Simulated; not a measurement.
# Timings for C3H6ClNSi: PBE, CCSD(T) and more

C3H6ClNSi (SMILES NC1=C(CCl)[SiH2]1) has 12 atoms, and is taken here as neutral and with spin multiplicity 1. A run at the CCSD(T)/def2-TZVPP level (292 basis functions) finished in 83 s, on 4 threads of an AMD EPYC 9R45 (Zen 5). Every run below took under five minutes.

Neighbour distances include: C–Cl 1.80 Å, Si–C 1.80 to 1.81 Å, C–N 1.35 Å, C–C 1.34 to 1.47 Å. Single points, run with an electronic-structure code. Each one ran with 4 threads of an AMD EPYC 9R45 (Zen 5).

| Method | Basis | Energy (hartree) | Correlation energy (hartree) | HOMO–LUMO gap (eV) | Dipole (D) | Wall time | Notes |
| --- | --- | --- | --- | --- | --- | --- | --- |
| PBE-D4 | def2-TZVPP (292 functions) | −921.86223 | – | 4.39 | 1.11 | 1.2 s | also forces |
| r²SCAN-D4 | def2-TZVPP (292 functions) | −922.25246 | – | 4.86 | 1.17 | 2.0 s | also forces |
| B3LYP-D4 | def2-TZVPP (292 functions) | −922.46263 | – | 5.92 | 1.18 | 2.5 s | also forces |
| PBE0-D4 | def2-TZVPP (292 functions) | −921.93960 | – | 6.36 | – | 1.6 s |  |
| ωB97X-V | def2-TZVPP (292 functions) | −922.24084 | – | 10.57 | – | 3.5 s |  |
| B2PLYP | def2-TZVPP (292 functions) | −922.00383 | – | – | – | 2.8 s | 14 frozen orbitals |
| MP2 | def2-QZVPP (548 functions) | −921.10755 | −1.07460 | – | – | 11 s | 14 frozen orbitals |
| CCSD(T) | def2-TZVPP (292 functions) | −921.10122 | −1.09762 | – | – | 83 s | 14 frozen orbitals |

With matching settings and hardware, r²SCAN-D4/def2-TZVPP took about 1.6 times as long as PBE-D4/def2-TZVPP, and B3LYP-D4/def2-TZVPP about 2.0 times. No ratio to PBE-D4/def2-TZVPP is drawn for the other higher levels, since the runs differ in settings.

The CCSD(T)/def2-TZVPP run was launched with `dft run in.yaml --threads 4 --pin off --events-out ev --progress --plain --max-ram 10444MiB`.

Times are wall-clock times, each measured once on a host shared with other jobs, which makes it rough. The program was a development build of December 2026, and later builds may differ in speed. Unless noted, its times include a search for a lower state from other starts. The results hold for the settings shown, and need not be converged.
